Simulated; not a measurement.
# Timings for C4H8BrFO: r²SCAN, CCSD(T) and more

C4H8BrFO (SMILES CC(F)OCCBr) has 15 atoms, and is taken here as neutral and with spin multiplicity 1. A run at the CCSD(T)/def2-SVP level (156 basis functions) needed 56 s, on 4 threads of an Arm Neoverse V2. Every run below took under a minute.

Neighbour distances include: C–Br 1.96 Å, C–F 1.40 Å, C–O 1.38 to 1.42 Å, C–C 1.50 to 1.52 Å. Single points, run with an electronic-structure code. Hardware for each run: 4 threads of an Arm Neoverse V2.
- MP2 (def2-TZVPP, 346 functions; 15 frozen orbitals): 9.0 s; energy −2904.43100 hartree, correlation energy −1.44745 hartree
- CCSD(T) (def2-SVP, 156 functions; 15 frozen orbitals): 56 s; energy −2903.52712 hartree, correlation energy −1.24812 hartree

No cost ratio is given, since the runs differ in settings.

Another geometry was used too. Neighbour distances include: C–Br 1.94 Å, C–F 1.39 Å, C–O 1.37 to 1.42 Å, C–C 1.52 Å. Single point, computed with an electronic-structure code. Settings: def2-SVP (156 functions); no search from other starts. r²SCAN-D4 took 1.8 s on 4 threads of an Arm Neoverse V2. Result: energy −2905.71713 hartree.

The CCSD(T)/def2-SVP run was launched with `dft run input.yaml --threads 4 --pin off --max-ram 7830MiB --events-out events.jsonl --progress --plain --runs-dir runs`.

Each time is the wall time of a single run on a host shared with other jobs, which makes it rough. The program was a development build of December 2026, and later builds may differ in speed. Unless noted, its times include a search for a lower state from other starts. Results belong to these settings; their convergence is not shown here.
